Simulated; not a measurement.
# What HF and r²SCAN cost for AgB2GeH

AgB2GeH (SMILES [Ag][B]1[BH][Ge]1) has 5 atoms, and is taken here as neutral and with spin multiplicity 1. A run at the r²SCAN-D4/def2-SVP level (96 basis functions) finished in 5.1 s, on 2 threads of an AMD EPYC (Zen 3).

Neighbour distances: Ag–B 2.08 Å, B–Ge 1.87 to 1.94 Å, B–B 1.73 Å, B–H 1.17 Å. Single points, run with an electronic-structure code. Hardware for each run: 2 threads of an AMD EPYC (Zen 3).

| Method | Basis | Energy (hartree) | Wall time | Notes |
| --- | --- | --- | --- | --- |
| r²SCAN-D4 | def2-SVP (96 functions) | −2273.86471 | 5.1 s | no search from other starts; core potential |
| HF | STO-3G (56 functions) | −7247.42851 | 8.4 s |  |

No ratio is drawn from the two times, since the runs differ in settings.

The r²SCAN-D4/def2-SVP run was launched with `dft run input.yaml --threads 2 --pin off --max-ram 4350MiB --events-out events.jsonl --progress --plain --runs-dir runs`.

Each time is the wall time of a single run on a host shared with other jobs, which makes it rough. The times of the program are those of a development build of December 2026. Unless noted, its times include a search for a lower state from other starts. The results hold for the settings shown, and need not be converged.
